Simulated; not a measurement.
C3H10OSi2: results and run times by method

C3H10OSi2 (SMILES [SiH3]C1([SiH3])CCO1) has 16 atoms, and is taken here as neutral and with spin multiplicity 1. A run at the CCSD(T)/def2-SVP level (142 basis functions) finished in 42 s, on 2 threads of an Arm Neoverse V2. Every run below took under a minute.

Neighbour distances include: Si–C 1.90 Å, C–O 1.44 to 1.48 Å, C–C 1.54 to 1.56 Å, Si–H 1.49 to 1.50 Å. Single points, computed with an electronic-structure code. Hardware for each run: 2 threads of an Arm Neoverse V2.

Method   Basis                       Energy (hartree)  Correlation energy (hartree)  Wall time  Notes
MP2      def2-TZVPP (348 functions)  −773.18142        −0.99652                      20 s       14 frozen orbitals
CCSD(T)  def2-SVP (142 functions)    −772.66743        −0.90701                      42 s       14 frozen orbitals

No ratio is drawn from the two times, since the runs differ in settings.

Another geometry was used too. Neighbour distances include: Si–C 1.90 Å, C–O 1.42 to 1.48 Å, C–C 1.52 to 1.54 Å, Si–H 1.46 to 1.47 Å. Single point, computed with an electronic-structure code. Settings: def2-SVP (142 functions); no search from other starts. r²SCAN-D4 took 4.2 s on 2 threads of an Arm Neoverse V2. Result: energy −773.98468 hartree, HOMO–LUMO gap 5.50 eV.

The CCSD(T)/def2-SVP run was launched with:
    dft run input.yaml --threads 2 --pin off --max-ram 5220MiB --events-out events.jsonl --progress --plain --runs-dir runs

Each time is the wall time of a single run on a host shared with other jobs, which makes it rough. The times of the program are those of a development build of December 2026. Unless noted, its times include a search for a lower state from other starts. The results hold for the settings shown, and need not be converged.
